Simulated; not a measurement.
C18H8S6: results and run times by method

C18H8S6 (SMILES c1cc2sc(-c3cc4sc(-c5cc6sccc6s5)cc4s3)cc2s1) has 32 atoms, and is taken here as neutral and with spin multiplicity 1. A run at the PBE0-D4/def2-TZVP level (828 basis functions) took 9.0 s, on one NVIDIA H100 GPU and 2 threads of an AMD EPYC 7R13 (Zen 3), building on an earlier run. Every run below took under a minute.

Neighbour distances: C–S 1.73 to 1.76 Å, C–C 1.38 to 1.44 Å, C–H 1.09 Å. Single points, run with an electronic-structure code. Settings: def2-TZVP (828 functions); no search from other starts; density fitting; started from an earlier run. Each one ran with one NVIDIA H100 GPU and 2 threads of an AMD EPYC 7R13 (Zen 3).

Method     Energy (hartree)  HOMO–LUMO gap (eV)  Wall time  Notes
PBE-D4     −3078.41283       1.88                9.5 s      also forces
r²SCAN-D4  −3079.69420       2.01                13 s       also forces
PBE0-D4    −3078.62346       3.17                9.0 s

No ratio to PBE-D4 is drawn for r²SCAN-D4 or PBE0-D4, because of different settings or a start from an earlier run.

The PBE0-D4 run was launched with:
    dft run in.yaml --threads 2 --pin off --events-out ev --progress --plain --max-ram 32768MiB --backend cuda --devices 0, --max-vram 18GiB

Each time is the wall time of a single run on a shared host, where other jobs can slow it. Other jobs may have used the GPU too. The times of the program are those of a development build of December 2026. The results hold for the settings shown, and need not be converged.
